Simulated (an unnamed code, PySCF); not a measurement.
# The cost of calculations on C5H5ClO

C5H5ClO (SMILES ClC1=CCC=CO1) has 12 atoms, and is taken here as neutral and with spin multiplicity 1. A run at the CCSD(T)/def2-SVP level (127 basis functions) took 23 s in the unnamed code, on 2 threads of an Intel Xeon at 2.7 GHz.

Neighbour distances: C–Cl 1.72 Å, C–O 1.36 to 1.37 Å, C–C 1.32 to 1.51 Å, C–H 1.08 to 1.10 Å. TDDFT calculations with polarisability, computed with PySCF 2.14.0 (with in-house routines). Settings: density fitting. Each one ran with 1 thread of an AMD EPYC 9B45 (Zen 5).
- BLYP (3-21G, 77 functions; 3 singlets and 5 triplets): lowest singlet excitation 4.78 eV, HOMO–LUMO gap 4.20 eV
- PBE0 (def2-SVPD, 190 functions; 6 singlets and 5 triplets; Tamm–Dancoff): lowest singlet excitation 5.14 eV, HOMO–LUMO gap 6.17 eV

Another geometry was used too. Neighbour distances: C–Cl 1.73 Å, C–O 1.36 to 1.38 Å, C–C 1.33 to 1.51 Å, C–H 1.09 to 1.11 Å. Single points, computed with the unnamed code. Hardware for each run: 2 threads of an Intel Xeon at 2.7 GHz.
- MP2 (def2-TZVPP, 298 functions; 11 frozen orbitals): 14 s; energy −727.88891 hartree, correlation energy −1.21208 hartree
- CCSD(T) (def2-SVP, 127 functions; 11 frozen orbitals): 23 s; energy −727.27125 hartree, correlation energy −1.05735 hartree

No cost ratio is given, since the runs differ in settings.

Neighbour distances: C–Cl 1.72 Å, C–O 1.36 to 1.37 Å, C–C 1.32 to 1.51 Å, C–H 1.08 to 1.10 Å. Single point, run with the unnamed code. Settings: def2-SVP (127 functions); no search from other starts. r²SCAN-D4 took 2.2 s on 2 threads of an Intel Xeon at 2.7 GHz. Result: energy −728.39329 hartree.

The CCSD(T)/def2-SVP run was launched with `dft run input.yaml --threads 2 --pin off --max-ram 4350MiB --events-out events.jsonl --progress --plain --runs-dir runs`.

Each time is the wall time of a single run on a shared host, where other jobs can slow it. The unnamed code was a development build of December 2026, and later builds may differ in speed. Unless noted, its times include a search for a lower state from other starts. The results hold for the settings shown, and need not be converged.
